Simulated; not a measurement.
# Timings for Mg3O2: PBE and r²SCAN

The system is a crystal of composition Mg3O2. A run at the r²SCAN level (5 atoms, 12×12×4 k mesh) finished in 17 s, on 1 thread of an AMD EPYC (Zen 3). Every run below took under five minutes.

Cell: 5 atoms, space group P-3m1, edges of 3.045, 3.045 and 7.485 Å, angles of 90°, 90° and 120°, 12.02 Å³ per atom. Single points with forces and stress, computed with an electronic-structure code. Settings: a 12×12×4 k mesh; no spin polarisation. Each run used 1 thread of an AMD EPYC (Zen 3).
- PBE (plane waves to 420 eV with PAW; also bands on a path, DOS, Bader charges, populations and fields on a grid): 90 s; no gap, pressure 0.0 GPa, largest force 0.001 eV/Å
- r²SCAN (plane waves to 500 eV with PAW): 17 s; no gap, pressure −3.8 GPa, largest force 0.169 eV/Å

No ratio is drawn from the two times, since the runs differ in settings.

The r²SCAN run was launched with `dft run input.yaml --threads 1 --pin off --max-ram 2560MiB --backend cpu --events-out ev --progress --plain --runs-dir out`.

Times are wall-clock times, each measured once on a shared host, where other jobs can slow it. The times of the program are those of a development build of December 2026. Results belong to these settings; their convergence is not shown here.
